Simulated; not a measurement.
# How long does CCSD(T) take for CH5AlSb?

CH5AlSb has 8 atoms, and is taken here as neutral and with spin multiplicity 2. A run at the CCSD(T)/def2-SVP level (83 basis functions) needed 9.3 s, on 2 threads of an Arm Neoverse V2. Every run below took under ten seconds.

Neighbour distances include: Al–Sb 3.24 Å, C–Sb 2.18 Å, Al–C 1.95 Å, Sb–H 1.72 Å. Single points, run with an electronic-structure code. Settings: unrestricted; core potential. Each run used 2 threads of an Arm Neoverse V2.

| Method | Basis | Energy (hartree) | Correlation energy (hartree) | Wall time | Notes |
| --- | --- | --- | --- | --- | --- |
| MP2 | def2-TZVPP (193 functions) | −522.54653 | −0.59402 | 3.9 s | 10 frozen orbitals |
| CCSD(T) | def2-SVP (83 functions) | −522.18449 | −0.37091 | 9.3 s | 10 frozen orbitals |

No cost ratio is given, since the runs differ in settings.

The CCSD(T)/def2-SVP run was launched with `dft run input.yaml --threads 2 --pin off --max-ram 4350MiB --events-out events.jsonl --progress --plain --runs-dir runs`.

Times are wall-clock times, each measured once on a shared host, where other jobs can slow it. The times of the program are those of a development build of December 2026. Unless noted, its times include a search for a lower state from other starts. Results belong to these settings; their convergence is not shown here.
